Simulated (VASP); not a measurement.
# How long does r²SCAN take for ScCo3C?

The system is a crystal of composition ScCo3C. A run at the r²SCAN level (5 atoms, 7×7×7 k mesh) finished in 4.6 min in VASP, with 1 MPI rank on an Intel Xeon Platinum 8375C (Ice Lake). Every run below took under ten minutes.

Cell: 5 atoms, space group Pm-3m, edges of 3.781 Å, angles of 90°, 10.81 Å³ per atom. Single points with populations, run with VASP 6.6.1. Settings: a 7×7×7 k mesh; spin-polarised. Hardware for each run: 1 MPI rank on an Intel Xeon Platinum 8375C (Ice Lake).

| Method | Basis | Gap (eV) | Pressure (GPa) | Wall time | Notes |
| --- | --- | --- | --- | --- | --- |
| PBE | PAW (C, Co, Sc_sv), 600 eV | none | 4.5 | 5.2 min | also fields on a grid |
| r²SCAN | PAW (C, Co, Sc_sv), 660 eV | none | −0.1 | 4.6 min |  |

No ratio is drawn from the two times, since the runs differ in settings. The time of r²SCAN includes a first step with PBE, which took 80 s.

Each step of the r²SCAN run was launched with `mpirun -np 1 vasp_std > vasp.out`.

Times are wall-clock times, each measured once on a shared host, where other jobs can slow it. Some runs may not have reached the lowest state. The results hold for the settings shown, and need not be converged.
